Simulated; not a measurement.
The cost of calculations on C2H8O6S2

C2H8O6S2 (SMILES CS(=O)(=O)O.CS(=O)(=O)O) has 18 atoms, and is taken here as neutral and with spin multiplicity 1. A geometry optimisation at the B3LYP-D3(BJ)/def2-TZVPP level (444 basis functions) needed 3.4 min, on 8 threads of an Intel Xeon Platinum 8259CL (Cascade Lake).

Neighbour distances at the start: S–O 1.44 to 1.61 Å, C–S 1.78 Å, O–H 0.98 Å, C–H 1.09 Å. No bond of normal length joins CH4O3S and CH4O3S, which come within 1.62 Å. Geometry optimisations, computed with an electronic-structure code.

Method        Basis                       Energy (hartree)  Wall time  Hardware
PBE-D3(BJ)    def2-TZVPP (444 functions)  −1328.16179       2.4 min    4 threads, Intel Xeon Platinum 8375C (Ice Lake)
HF            6-31g* (174 functions)      −1324.46543       14 s       8 threads, Intel Xeon 6975P-C (Granite Rapids)
B3LYP-D3(BJ)  def2-TZVPP (444 functions)  −1329.09498       3.4 min    8 threads, Intel Xeon Platinum 8259CL (Cascade Lake)
PBE0-D3(BJ)   def2-TZVPP (444 functions)  −1328.21436       2.2 min    8 threads, Intel Xeon 6975P-C (Granite Rapids)

No ratio to PBE-D3(BJ)/def2-TZVPP is drawn for B3LYP-D3(BJ)/def2-TZVPP or PBE0-D3(BJ)/def2-TZVPP, since the runs differ in hardware.

The B3LYP-D3(BJ)/def2-TZVPP run was launched with:
    dft run input.yaml --threads 8 --pin off --max-ram 20480MiB --backend cpu --events-out ev --progress --plain --runs-dir out

Each time is the wall time of a single run on a host shared with other jobs, which makes it rough. The program was a development build of December 2026, and later builds may differ in speed. Unless noted, its times include a search for a lower state from other starts. Results belong to these settings; their convergence is not shown here.
